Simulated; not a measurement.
# How long does CCSD(T) take for C2H3AgN?

C2H3AgN has 7 atoms, and is taken here with a charge of +1 and with spin multiplicity 1. A run at the CCSD(T)/def2-TZVPPD level (218 basis functions) took 2.3 min, on 4 threads of an Arm Neoverse V2.

Neighbour distances: Ag–N 2.11 Å, C–N 1.15 Å, C–C 1.44 Å, C–H 1.09 Å. Single points, run with an electronic-structure code. Settings: core potential. Each run used 4 threads of an Arm Neoverse V2.

| Method | Basis | Energy (hartree) | Correlation energy (hartree) | HOMO–LUMO gap (eV) | Wall time | Notes |
| --- | --- | --- | --- | --- | --- | --- |
| PBE-D4 | def2-TZVPPD (218 functions) | −279.41130 | – | – | 1.6 s |  |
| revPBE-D4 | def2-TZVPPD (218 functions) | −279.60183 | – | – | 1.6 s |  |
| B97M-V | def2-TZVPPD (218 functions) | −279.55021 | – | – | 6.5 s |  |
| r²SCAN-D4 | def2-TZVPPD (218 functions) | −279.53498 | – | – | 3.1 s |  |
| HSE06-D4 | def2-TZVPPD (218 functions) | −279.39781 | – | – | 2.0 s |  |
| PBE0-D4 | def2-TZVPPD (218 functions) | −279.40610 | – | 6.79 | 1.9 s |  |
| ωB97M-V | def2-TZVPPD (218 functions) | −279.45643 | – | – | 8.0 s |  |
| B2PLYP | def2-TZVPPD (218 functions) | −279.37925 | – | – | 4.4 s | 3 frozen orbitals |
| MP2 | def2-QZVPPD (376 functions) | −279.18238 | −1.25983 | – | 14 s | 3 frozen orbitals |
| CCSD(T) | def2-TZVPPD (218 functions) | −279.09220 | −1.17649 | – | 2.3 min | 3 frozen orbitals |

At the same numerical settings on the same kind of machine, ωB97M-V/def2-TZVPPD took about 4.9 times as long as PBE-D4/def2-TZVPPD, B2PLYP/def2-TZVPPD about 2.6 times and CCSD(T)/def2-TZVPPD about 85 times. No ratio to PBE-D4/def2-TZVPPD is drawn for MP2/def2-QZVPPD, since the runs differ in settings.

The CCSD(T)/def2-TZVPPD run was launched with `dft run in.yaml --threads 4 --pin off --events-out ev --progress --plain --max-ram 9574MiB`.

Times are wall-clock times, each measured once on a host shared with other jobs, which makes it rough. The times of the program are those of a development build of December 2026. Unless noted, its times include a search for a lower state from other starts. The results hold for the settings shown, and need not be converged.
